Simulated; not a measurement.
# BGeSiH7: results and run times by method

BGeSiH7 has 10 atoms, and is taken here as neutral and with spin multiplicity 1. A run at the r²SCAN-D4/def2-SVP level (99 basis functions) finished in 1.1 s, on 2 threads of an Intel Xeon 6975P-C (Granite Rapids). Every run below took under ten seconds.

Neighbour distances include: B–Ge 2.48 Å, B–Si 1.97 Å, Ge–H 1.62 Å, Si–H 1.47 to 1.48 Å. Single points, run with an electronic-structure code. Hardware for each run: 2 threads of an Intel Xeon 6975P-C (Granite Rapids).
- r²SCAN-D4 (def2-SVP, 99 functions; no search from other starts): 1.1 s; energy −2395.05863 hartree, HOMO–LUMO gap 3.18 eV
- HF (STO-3G, 39 functions): 0.18 s; energy −2365.69577 hartree

No ratio is drawn from the two times, since the runs differ in settings.

The r²SCAN-D4/def2-SVP run was launched with `dft run input.yaml --threads 2 --pin off --max-ram 4350MiB --events-out events.jsonl --progress --plain --runs-dir runs`.

Times are wall-clock times, each measured once on a shared host, where other jobs can slow it. The times of the program are those of a development build of December 2026. Unless noted, its times include a search for a lower state from other starts. Results belong to these settings; their convergence is not shown here.
